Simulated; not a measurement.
# The cost of calculations on C5H9BO

C5H9BO (SMILES C=COBC1CC1) has 16 atoms, and is taken here as neutral and with spin multiplicity 1. A run at the CCSD(T)/def2-SVP level (143 basis functions) finished in 20 s, on 4 threads of an Arm Neoverse V2. Every run below took under a minute.

Neighbour distances include: C–O 1.36 Å, B–O 1.37 Å, C–C 1.33 to 1.52 Å, B–C 1.54 Å. Single points, run with an electronic-structure code. Each run used 4 threads of an Arm Neoverse V2.

| Method | Basis | Energy (hartree) | Correlation energy (hartree) | Wall time | Notes |
| --- | --- | --- | --- | --- | --- |
| MP2 | def2-TZVPP (343 functions) | −295.38418 | −1.15577 | 6.0 s | 7 frozen orbitals |
| CCSD(T) | def2-SVP (143 functions) | −294.94196 | −1.04220 | 20 s | 7 frozen orbitals |

No ratio is drawn from the two times, since the runs differ in settings.

Another geometry was used too. Neighbour distances include: C–O 1.35 Å, B–O 1.34 Å, C–C 1.32 to 1.52 Å, B–C 1.56 Å. Single point, computed with an electronic-structure code. Settings: def2-SVP (143 functions); no search from other starts. r²SCAN-D4 took 1.6 s on 4 threads of an Arm Neoverse V2. Result: energy −295.61046 hartree.

The CCSD(T)/def2-SVP run was launched with `dft run input.yaml --threads 4 --pin off --max-ram 7830MiB --events-out events.jsonl --progress --plain --runs-dir runs`.

Each time is the wall time of a single run on a host shared with other jobs, which makes it rough. The times of the program are those of a development build of December 2026. Unless noted, its times include a search for a lower state from other starts. Results belong to these settings; their convergence is not shown here.
